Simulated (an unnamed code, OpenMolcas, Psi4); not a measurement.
# Timings for CH3ClF2Si: PBE, CCSD(T) and more

CH3ClF2Si (SMILES C[Si](F)(F)Cl) has 8 atoms, and is taken here as neutral and with spin multiplicity 1. A run at the CCSD(T)/def2-TZVPP level (219 basis functions) finished in 2.3 s in the unnamed code, on one NVIDIA H100 GPU and 4 threads of an AMD EPYC 7R13 (Zen 3).

Neighbour distances: Si–Cl 2.03 Å, Si–F 1.58 Å, Si–C 1.83 Å, C–H 1.09 Å. Single points, computed with the unnamed code. Settings: def2-SVP (93 functions). Hardware for each run: 1 thread of an Arm Neoverse V2.

| Method | Energy (hartree) | Correlation energy (hartree) | HOMO–LUMO gap (eV) | Wall time | Notes |
| --- | --- | --- | --- | --- | --- |
| PBE | −988.47070 | – | 8.44 | 6.0 s |  |
| SVWN5 | −984.78327 | – | 8.36 | 3.9 s |  |
| r²SCAN | −988.90039 | – | 9.51 | 13 s |  |
| HF | −986.69806 | – | 17.32 | 2.4 s |  |
| B3LYP | −989.08937 | – | 10.18 | 7.2 s |  |
| CAM-B3LYP | −989.00921 | – | 13.09 | 8.1 s |  |
| HSE06 | −988.52563 | – | 10.09 | 7.8 s |  |
| PBE-QIDH | −988.27180 | – | – | 9.6 s | 13 frozen orbitals |
| MP2 | −987.43341 | −0.73535 | – | 3.0 s | 13 frozen orbitals |
| RPA@PBE | −987.78522 | −1.13104 | – | 9.3 s | 13 frozen orbitals |
| CCSD(T) | −987.48276 | −0.78470 | – | 23 s | 13 frozen orbitals |

At the same numerical settings on the same kind of machine, PBE-QIDH took about 1.6 times as long as PBE, MP2 about 0.50 times and RPA@PBE about 1.5 times. A ratio under one can come from fewer iterations or a quieter host. No ratio to PBE is drawn for CCSD(T), since the runs differ in settings. MP2 gives 94 % of the correlation energy of CCSD(T).

The geometry is the same as above. Single points, computed with Psi4 1.11. Settings: def2-SVP (93 functions).

| Method | Energy (hartree) | Correlation energy (hartree) | HOMO–LUMO gap (eV) | Dipole (D) | Hardware | Notes |
| --- | --- | --- | --- | --- | --- | --- |
| PBE | −988.47070 | – | 8.43 | 2.17 | 1 thread, Intel Xeon 6975P-C (Granite Rapids) | also forces |
| r²SCAN | −988.90029 | – | 9.50 | 2.27 | 1 thread, Intel Xeon 6975P-C (Granite Rapids) | also forces |
| HF | −986.69806 | – | 17.32 | 2.47 | 1 thread, AMD EPYC 9R45 (Zen 5) | also forces |
| HSE06 | −988.60446 | – | 10.07 | 2.31 | 1 thread, Intel Xeon Platinum 8259CL (Cascade Lake) | also forces |
| DSD-PBEP86 | −988.02020 | – | – | – | 1 thread, Intel Xeon 6975P-C (Granite Rapids) | 13 frozen orbitals; density fitting for correlation |
| MP2 | −987.43341 | −0.73535 | – | – | 1 thread, AMD EPYC 9R45 (Zen 5) | 13 frozen orbitals |
| MP3 | −987.45932 | −0.76126 | – | – | 1 thread, Intel Xeon 6975P-C (Granite Rapids) | 13 frozen orbitals |
| CCSD(T) | −987.48276 | −0.78470 | – | – | 1 thread, Intel Xeon 6975P-C (Granite Rapids) | 13 frozen orbitals |

MP2 gives 94 % of the correlation energy of CCSD(T).

The geometry is the same as above. Single points, run with OpenMolcas 26.06. Settings: def2-SVP (93 functions). Each run used 1 thread of an Intel Xeon 6975P-C (Granite Rapids).

| Method | Energy (hartree) | Correlation energy (hartree) | HOMO–LUMO gap (eV) | Dipole (D) | Notes |
| --- | --- | --- | --- | --- | --- |
| PBE | −988.47070 | – | 8.43 | 2.17 | also forces |
| r²SCAN | −988.90038 | – | 9.50 | 2.27 | also forces |
| HF | −986.69806 | – | 17.32 | 2.47 | also forces |
| B3LYP | −989.08937 | – | 10.18 | 2.23 | also forces |
| B2PLYP | −988.59416 | – | – | – | 13 frozen orbitals |
| MP2 | −987.43341 | −0.73535 | – | – | 13 frozen orbitals |
| CCSD(T) | −987.48276 | −0.78470 | – | – | 13 frozen orbitals |

MP2 gives 94 % of the correlation energy of CCSD(T).

Neighbour distances: Si–Cl 2.03 Å, Si–F 1.58 Å, Si–C 1.83 Å, C–H 1.09 Å. The geometry need not be a minimum. Single points, computed with the unnamed code.

| Method | Basis | Energy (hartree) | Correlation energy (hartree) | Wall time | Hardware | Notes |
| --- | --- | --- | --- | --- | --- | --- |
| PBE-D4 | def2-TZVPP (219 functions) | −989.05483 | – | 1.4 s | 4 threads, AMD EPYC 7R13 (Zen 3) |  |
| MP2 | def2-QZVPP (401 functions) | −988.37805 | −1.06639 | 2.2 s | 1 × NVIDIA H100 + 4 threads, AMD EPYC 7R13 (Zen 3) | 13 frozen orbitals |
| CCSD(T) | def2-TZVPP (219 functions) | −988.32100 | −1.04319 | 2.3 s | 1 × NVIDIA H100 + 4 threads, AMD EPYC 7R13 (Zen 3) | 13 frozen orbitals |

No ratio to PBE-D4/def2-TZVPP is drawn for MP2/def2-QZVPP or CCSD(T)/def2-TZVPP, since the runs differ in hardware or settings.

The CCSD(T)/def2-TZVPP run was launched with `dft run in.yaml --threads 4 --pin off --events-out ev --progress --plain --max-ram 41984MiB --backend cuda --devices 0, --max-vram 37GiB`.

Times are wall-clock times, each measured once on a shared host, where other jobs can slow it. Other jobs may have used the GPU too. The unnamed code was a development build of December 2026, and later builds may differ in speed. Unless noted, its times include a search for a lower state from other starts. Results belong to these settings; their convergence is not shown here.
